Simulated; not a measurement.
# How long does PBE0 take for CH3AgOSi?

CH3AgOSi has 7 atoms, and is taken here with a charge of −1 and with spin multiplicity 2. A run at the PBE0-D4/def2-TZVPD level (187 basis functions) took 24 s, on 4 threads of an Arm Neoverse V2, building on an earlier run. Every run below took under a minute.

Neighbour distances: Ag–Si 2.43 Å, Ag–C 2.13 Å, C–O 1.13 Å, Si–H 1.50 Å. Single points, computed with an electronic-structure code. Settings: def2-TZVPD (187 functions); unrestricted; no search from other starts; core potential; started from an earlier run. Each run used 4 threads of an Arm Neoverse V2.
- PBE-D4: 17 s; energy −551.43726 hartree
- r²SCAN-D4: 44 s; energy −551.66157 hartree
- PBE0-D4: 24 s; energy −551.43763 hartree

No ratio to PBE-D4 is drawn for r²SCAN-D4 or PBE0-D4, because of a start from an earlier run. The highest filled level lies above zero in at least one run, where the extra charge is then held only by the finite basis.

The PBE0-D4 run was launched with `dft run in.yaml --threads 4 --pin off --events-out ev --progress --plain --max-ram 3916MiB`.

Each time is the wall time of a single run on a host shared with other jobs, which makes it rough. The times of the program are those of a development build of December 2026. The results hold for the settings shown, and need not be converged.
